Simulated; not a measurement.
Timings for Hf27HO54Cl: PBE, HSE06 and more

The system is a slab of composition Hf27HO54Cl. A run at the HSE06-D3(BJ) level (83 atoms, 1×1×1 k mesh) finished in 23 s, on one NVIDIA H100 GPU and 4 threads of an AMD EPYC 7R13 (Zen 3). Every run below took under a minute.

Cell: 83 atoms, edges of 10.776, 10.776 and 22.832 Å, angles of 90°, 90° and 60°. Single points, run with an electronic-structure code. Settings: a 1×1×1 k mesh; no spin polarisation. Hardware for each run: one NVIDIA H100 GPU and 4 threads of an AMD EPYC 7R13 (Zen 3).

Method        Basis        Gap (eV)  Largest force (eV/Å)  Wall time  Notes
PBE           PAW, 420 eV  4.17      0.614                 2.5 s      also forces
r²SCAN        PAW, 500 eV  4.66      0.759                 6.5 s      also forces
HSE06-D3(BJ)  PAW, 420 eV  5.76      –                     23 s

No ratio to PBE is drawn for r²SCAN or HSE06-D3(BJ), since the runs differ in settings. The gap is 1.59 eV wider with HSE06-D3(BJ) than with PBE. The forces show that the atoms are well away from equilibrium.

Each time is the wall time of a single run on a shared host, where other jobs can slow it. Other jobs may have used the GPU too. The program was a development build of December 2026, and later builds may differ in speed. Gaps lie between the cell's highest filled and lowest empty level on the k mesh. Results belong to these settings; their convergence is not shown here.
